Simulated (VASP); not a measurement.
# What PBE and r²SCAN cost for SbSI2

The system is a crystal of composition SbSI2. A run at the r²SCAN level (8 atoms, 6×6×4 k mesh) took 36 min in VASP, with 1 MPI rank on an AMD EPYC (Zen 5).

Cell: 8 atoms, space group Pmc2_1, edges of 5.524, 6.395 and 12.343 Å, angles of 90°, 54.50 Å³ per atom. Single points with forces and stress, run with VASP 6.6.1. Settings: no spin polarisation.

| Method | Basis | k mesh | Gap (eV) | Pressure (GPa) | Largest force (eV/Å) | Wall time | Hardware | Notes |
| --- | --- | --- | --- | --- | --- | --- | --- | --- |
| PBE | PAW (I, S, Sb), 520 eV | 5×4×3 | none | 0.1 | 0.232 | 6.9 min | 1 MPI rank, Intel Xeon Platinum 8488C (Sapphire Rapids) | also fields on a grid |
| r²SCAN | PAW (I, S, Sb), 550 eV | 6×6×4 | none | −0.3 | 0.447 | 36 min | 1 MPI rank, AMD EPYC (Zen 5) |  |

No cost ratio is given, since the runs differ in hardware and settings. The time of r²SCAN includes a first step with PBE, which took 8.9 min.

Each step of the r²SCAN run was launched with `mpirun -np 1 vasp_std > vasp.out`.

Times are wall-clock times, each measured once on a shared host, where other jobs can slow it. Results belong to these settings; their convergence is not shown here.
